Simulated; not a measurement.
C3H2F3: results and run times by method

C3H2F3 (SMILES F[CH]C(F)=CF) has 8 atoms, and is taken here as neutral and with spin multiplicity 2. A run at the r²SCAN-D4/def2-SVP level (94 basis functions) took 2.6 s, on 2 threads of an Arm Neoverse V1. Every run below took under ten seconds.

Neighbour distances: C–F 1.33 to 1.35 Å, C–C 1.38 Å, C–H 1.08 Å. Single points, computed with an electronic-structure code. Settings: unrestricted. Hardware for each run: 2 threads of an Arm Neoverse V1.

Method     Basis                    Energy (hartree)  Wall time  Notes
r²SCAN-D4  def2-SVP (94 functions)  −414.44646        2.6 s      no search from other starts
HF         STO-3G (32 functions)    −407.41449        0.18 s

No cost ratio is given, since the runs differ in settings. ⟨S²⟩ of the unrestricted determinant reaches 1.03, against 0.75 for a pure spin state.

The r²SCAN-D4/def2-SVP run was launched with:
    dft run input.yaml --threads 2 --pin off --max-ram 4350MiB --events-out events.jsonl --progress --plain --runs-dir runs

Times are wall-clock times, each measured once on a shared host, where other jobs can slow it. The times of the program are those of a development build of December 2026. Unless noted, its times include a search for a lower state from other starts. Results belong to these settings; their convergence is not shown here.
